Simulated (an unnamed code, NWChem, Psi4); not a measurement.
# LiBr at 20 levels of theory: results, times and hardware

LiBr (SMILES [Li][Br]) has 2 atoms, and is taken here as neutral and with spin multiplicity 1. A run at the CCSD(T)/aug-cc-pVTZ level (105 basis functions) finished in 9.3 s in the unnamed code, on 1 thread of an Arm Neoverse V2.

Neighbour distances: Li–Br 2.17 Å. Single points, computed with the unnamed code. Each run used 1 thread of an Arm Neoverse V2.

| Method | Basis | Energy (hartree) | Correlation energy (hartree) | HOMO–LUMO gap (eV) | Wall time | Notes |
| --- | --- | --- | --- | --- | --- | --- |
| PBE | aug-cc-pVTZ (105 functions) | −2581.38680 | – | 3.74 | 4.8 s |  |
| SVWN5 | aug-cc-pVTZ (105 functions) | −2578.11509 | – | 3.99 | 3.3 s |  |
| r²SCAN | aug-cc-pVTZ (105 functions) | −2581.78080 | – | 4.79 | 11 s |  |
| HF | aug-cc-pVTZ (105 functions) | −2579.99947 | – | 9.16 | 2.2 s |  |
| B3LYP | aug-cc-pVTZ (105 functions) | −2581.83842 | – | 4.88 | 6.9 s |  |
| PBE0 | aug-cc-pVTZ (105 functions) | −2581.48303 | – | 5.41 | 6.6 s |  |
| ωB97M-V | aug-cc-pVTZ (105 functions) | −2581.64983 | – | 8.07 | 49 s |  |
| B2PLYP | aug-cc-pVTZ (105 functions) | −2581.39679 | – | – | 9.9 s | 9 frozen orbitals |
| MP2 | aug-cc-pVTZ (105 functions) | −2580.25642 | −0.25695 | – | 2.5 s | 9 frozen orbitals |
| RPA@PBE | aug-cc-pVTZ (105 functions) | −2580.39291 | −0.40758 | – | 7.5 s | 9 frozen orbitals |
| CCSD(T) | aug-cc-pVTZ (105 functions) | −2580.27726 | −0.27778 | – | 9.3 s | 9 frozen orbitals |
| CCSDT | STO-3G (23 functions) | −2552.10599 | −0.02264 | – | 0.50 s | 9 frozen orbitals |
| CCSDT(Q) | STO-3G (23 functions) | −2552.10606 | −0.02272 | – | 0.70 s | 9 frozen orbitals |
| CCSDTQ | STO-3G (23 functions) | −2552.10596 | −0.02262 | – | 17 s | 9 frozen orbitals |
| full CI | STO-3G (23 functions) | −2552.10589 | – | – | 1.4 s | 9 frozen orbitals |

With matching settings and hardware, ωB97M-V/aug-cc-pVTZ took about 10 times as long as PBE/aug-cc-pVTZ, B2PLYP/aug-cc-pVTZ about 2.1 times and MP2/aug-cc-pVTZ about 0.51 times. A ratio under one can come from fewer iterations or a quieter host. No ratio to PBE/aug-cc-pVTZ is drawn for the other higher levels, because of different settings or possibly different loads on the hosts. MP2/aug-cc-pVTZ gives 92 % of the correlation energy of CCSD(T)/aug-cc-pVTZ.

Neighbour distances at the start: Li–Br 2.17 Å. Geometry optimisations, run with the unnamed code.

| Method | Basis | Energy (hartree) | Correlation energy (hartree) | Dipole (D) | Wall time | Hardware | Notes |
| --- | --- | --- | --- | --- | --- | --- | --- |
| PBE-D4 | def2-TZVPP (67 functions) | −2581.34015 | – | 6.95 | 2.7 s | 1 thread, Intel Xeon Platinum 8375C (Ice Lake) |  |
| r²SCAN-D4 | def2-TZVPP (67 functions) | −2581.73354 | – | 7.25 | 5.0 s | 1 thread, Intel Xeon Platinum 8375C (Ice Lake) |  |
| B3LYP-D4 | def2-TZVPP (67 functions) | −2581.79159 | – | 7.07 | 4.1 s | 1 thread, Intel Xeon Platinum 8375C (Ice Lake) |  |
| B2PLYP | def2-TZVPP (67 functions) | −2581.36556 | – | – | 9.3 s | 1 thread, Intel Xeon Platinum 8375C (Ice Lake) | 9 frozen orbitals |
| MP2 | def2-TZVPP (67 functions) | −2580.26590 | −0.31461 | – | 3.8 s | 1 thread, Intel Xeon Platinum 8375C (Ice Lake) | 9 frozen orbitals |
| CCSD(T) | cc-pV(T+d)Z | −2580.26732 | −0.26827 | – | 29 s | 2 threads, Intel Xeon Platinum 8259CL (Cascade Lake) | 9 frozen orbitals |

No ratio to PBE-D4/def2-TZVPP is drawn for the higher levels, because of different hardware or settings or possibly different numbers of steps.

Neighbour distances: Li–Br 2.17 Å. Single points, computed with Psi4 1.11.

| Method | Basis | Energy (hartree) | Correlation energy (hartree) | HOMO–LUMO gap (eV) | Dipole (D) | Hardware | Notes |
| --- | --- | --- | --- | --- | --- | --- | --- |
| PBE | aug-cc-pVTZ (105 functions) | −2581.38680 | – | 3.74 | 6.95 | 1 thread, Intel Xeon Platinum 8375C (Ice Lake) | also forces |
| r²SCAN | aug-cc-pVTZ (105 functions) | −2581.78091 | – | 4.79 | 7.17 | 1 thread, Intel Xeon Platinum 8259CL (Cascade Lake) |  |
| HF | aug-cc-pVTZ (105 functions) | −2579.99947 | – | 9.16 | 7.45 | 1 thread, Intel Xeon 6975P-C (Granite Rapids) |  |
| B3LYP | aug-cc-pVTZ (105 functions) | −2581.83842 | – | 4.88 | 7.08 | 1 thread, Intel Xeon Platinum 8488C (Sapphire Rapids) | also forces |
| PTPSS | jun-cc-pVTZ (91 functions) | −2626.49918 | – | – | – | 1 thread, Intel Xeon Platinum 8259CL (Cascade Lake) | 10 frozen orbitals; ZORA; density fitting; density fitting for correlation |
| MP2 | aug-cc-pVTZ (105 functions) | −2580.25642 | −0.25695 | – | – | 1 thread, Intel Xeon 6975P-C (Granite Rapids) | 9 frozen orbitals |
| MP3 | aug-cc-pVTZ (105 functions) | −2580.26726 | −0.26779 | – | – | 1 thread, Intel Xeon Platinum 8259CL (Cascade Lake) | 9 frozen orbitals |
| CCSD(T) | aug-cc-pVTZ (105 functions) | −2580.27726 | −0.27778 | – | – | 1 thread, Intel Xeon 6975P-C (Granite Rapids) | 9 frozen orbitals |

No ratio to PBE/aug-cc-pVTZ is drawn for the higher levels, since the runs differ in hardware and settings. MP2/aug-cc-pVTZ gives 92 % of the correlation energy of CCSD(T)/aug-cc-pVTZ.

The geometry is the same as just above. Single points, computed with NWChem 7.3.0. Settings: aug-cc-pVTZ (105 functions).

| Method | Energy (hartree) | Correlation energy (hartree) | HOMO–LUMO gap (eV) | Dipole (D) | Hardware | Notes |
| --- | --- | --- | --- | --- | --- | --- |
| PBE | −2581.38680 | – | 3.74 | 6.95 | 1 thread, Intel Xeon 6975P-C (Granite Rapids) | also forces |
| r²SCAN | −2581.78079 | – | 4.79 | 7.17 | 1 thread, Intel Xeon Platinum 8488C (Sapphire Rapids) | also forces |
| HF | −2579.99947 | – | 9.16 | 7.45 | 1 thread, Intel Xeon Platinum 8488C (Sapphire Rapids) | also forces |
| PBE0 | −2581.48303 | – | – | – | 1 thread, Intel Xeon Platinum 8488C (Sapphire Rapids) | also forces |
| B2PLYP | −2581.39679 | – | – | – | 1 thread, Intel Xeon Platinum 8488C (Sapphire Rapids) | 9 frozen orbitals |
| MP2 | −2580.25642 | −0.25695 | – | – | 1 thread, Intel Xeon 6975P-C (Granite Rapids) | 9 frozen orbitals; also forces |
| CCSD(T) | −2580.27726 | −0.27778 | – | – | 1 thread, Intel Xeon Platinum 8488C (Sapphire Rapids) | 9 frozen orbitals |

MP2 gives 92 % of the correlation energy of CCSD(T).

The CCSD(T)/aug-cc-pVTZ (unnamed code) run was launched with `dft run in.yaml --threads 1 --pin off --max-ram 3480MiB --events-out events.jsonl --progress --plain --runs-dir runs`.

Times are wall-clock times, each measured once on a shared host, where other jobs can slow it. The times of the unnamed code are those of a development build of December 2026. Unless noted, its times include a search for a lower state from other starts. The results hold for the settings shown, and need not be converged.
